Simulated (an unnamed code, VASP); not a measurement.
# Timings for CaRu3: PBE and r²SCAN

The system is a crystal of composition CaRu3. A relaxation of cell and atoms at the r²SCAN level (4 atoms, 10×10×10 k mesh) needed 19 s in the unnamed code, on 1 thread of an AMD EPYC 9R45 (Zen 5).

Starting cell: 4 atoms, space group Pm-3m, edges of 3.993 Å, angles of 90°, 15.92 Å³ per atom. Relaxation of cell and atoms, computed with the unnamed code. Settings: plane waves to 500 eV with PAW; a 10×10×10 k mesh; no spin polarisation. r²SCAN took 19 s on 1 thread of an AMD EPYC 9R45 (Zen 5). Result: relaxed volume 15.86 Å³/atom, no gap.

Starting cell: 4 atoms, space group Pm-3m, edges of 4.033 Å, angles of 90°, 16.40 Å³ per atom. Relaxation of cell and atoms, run with VASP 6.6.1. Settings: plane waves to 600 eV with PAW (Ca_sv, Ru_pv); a 12×12×12 k mesh; no spin polarisation; PBE. Result: relaxed volume 16.24 Å³/atom, no gap.

A busy host probably lengthened the run of PBE.

The r²SCAN run was launched with `dft run input.yaml --threads 1 --pin off --max-ram 2560MiB --backend cpu --events-out ev --progress --plain --runs-dir out`.

Each time is the wall time of a single run on a shared host, where other jobs can slow it. The unnamed code was a development build of December 2026, and later builds may differ in speed. The results hold for the settings shown, and need not be converged.
